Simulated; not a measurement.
# Timings for C6H7N2S: r²SCAN, CCSD(T) and more

C6H7N2S (SMILES CC(C#N)[n+]1ccsc1) has 16 atoms, and is taken here with a charge of +1 and with spin multiplicity 1. A run at the CCSD(T)/def2-SVP level (165 basis functions) took 74 s, on 4 threads of an Arm Neoverse V1. Every run below took under five minutes.

Neighbour distances: C–S 1.70 to 1.73 Å, C–N 1.17 to 1.50 Å, C–C 1.37 to 1.54 Å, C–H 1.10 to 1.11 Å. Single points, run with an electronic-structure code. Hardware for each run: 4 threads of an Arm Neoverse V1.

| Method | Basis | Energy (hartree) | Correlation energy (hartree) | Wall time | Notes |
| --- | --- | --- | --- | --- | --- |
| MP2 | def2-TZVPP (388 functions) | −739.10054 | −1.51829 | 18 s | 13 frozen orbitals |
| CCSD(T) | def2-SVP (165 functions) | −738.41338 | −1.35413 | 74 s | 13 frozen orbitals |

No ratio is drawn from the two times, since the runs differ in settings.

Another geometry was used too. Neighbour distances: C–S 1.68 to 1.72 Å, C–N 1.14 to 1.46 Å, C–C 1.35 to 1.53 Å, C–H 1.07 to 1.10 Å. Single point, computed with an electronic-structure code. Settings: def2-SVP (165 functions); no search from other starts. r²SCAN-D4 took 2.7 s on 4 threads of an Arm Neoverse V1. Result: energy −739.65828 hartree.

The CCSD(T)/def2-SVP run was launched with `dft run input.yaml --threads 4 --pin off --max-ram 7830MiB --events-out events.jsonl --progress --plain --runs-dir runs`.

Times are wall-clock times, each measured once on a shared host, where other jobs can slow it. The program was a development build of December 2026, and later builds may differ in speed. Unless noted, its times include a search for a lower state from other starts. Results belong to these settings; their convergence is not shown here.
